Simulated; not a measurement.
C4H6F3NO: results and run times by method

C4H6F3NO (SMILES CC(C(N)=O)C(F)(F)F) has 15 atoms, and is taken here as neutral and with spin multiplicity 1. A run at the CCSD(T)/def2-SVP level (156 basis functions) finished in 80 s, on 4 threads of an Arm Neoverse V1. Every run below took under five minutes.

Neighbour distances include: C–F 1.35 to 1.37 Å, C–O 1.22 Å, C–N 1.37 Å, C–C 1.53 to 1.56 Å. Single points, computed with an electronic-structure code. Each one ran with 4 threads of an Arm Neoverse V1.

Method   Basis                       Energy (hartree)  Correlation energy (hartree)  Wall time  Notes
MP2      def2-TZVPP (363 functions)  −584.71695        −1.84236                      13 s       9 frozen orbitals
CCSD(T)  def2-SVP (156 functions)    −583.70579        −1.53011                      80 s       9 frozen orbitals

No cost ratio is given, since the runs differ in settings.

Another geometry was used too. Neighbour distances include: C–F 1.34 to 1.35 Å, C–O 1.21 Å, C–N 1.35 Å, C–C 1.52 to 1.54 Å. Single point, computed with an electronic-structure code. Settings: def2-SVP (156 functions); no search from other starts. r²SCAN-D4 took 2.4 s on 4 threads of an Arm Neoverse V1. Result: energy −584.86400 hartree.

The CCSD(T)/def2-SVP run was launched with:
    dft run input.yaml --threads 4 --pin off --max-ram 7830MiB --events-out events.jsonl --progress --plain --runs-dir runs

Each time is the wall time of a single run on a shared host, where other jobs can slow it. The times of the program are those of a development build of December 2026. Unless noted, its times include a search for a lower state from other starts. The results hold for the settings shown, and need not be converged.
